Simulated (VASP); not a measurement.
# What PBE and r²SCAN cost for SnPO4F

The system is a periodic cell of composition SnPO4F. A run at the r²SCAN level (28 atoms, 3×3×3 k mesh) needed 23 min in VASP, with 1 MPI rank on an Intel Xeon 6975P-C (Granite Rapids).

Cell: 28 atoms, space group Pnma, edges of 7.735, 6.400 and 7.290 Å, angles of 90°, 12.89 Å³ per atom. Single points with forces, stress and field gradients, run with VASP 6.6.1. Settings: plane waves to 520 eV with PAW (F, O, P, Sn_d); a 3×3×3 k mesh; no spin polarisation. Each run used 1 MPI rank on an Intel Xeon 6975P-C (Granite Rapids).
- PBE: 7.0 min; gap 3.04 eV, pressure 6.6 GPa, largest force 0.545 eV/Å
- r²SCAN: 23 min; gap 3.80 eV, pressure 0.2 GPa, largest force 0.038 eV/Å

No ratio is drawn from the two times, since the runs differ in settings. From PBE to r²SCAN the gap goes from 3.04 to 3.80 eV. The time of r²SCAN includes a first step with PBE, which took 5.9 min. A busy host probably lengthened the run of r²SCAN.

Each step of the r²SCAN run was launched with `mpirun -np 1 vasp_std > vasp.out`.

Times are wall-clock times, each measured once on a shared host, where other jobs can slow it. Gaps are read on the k mesh, which can miss the band edges. The results hold for the settings shown, and need not be converged.
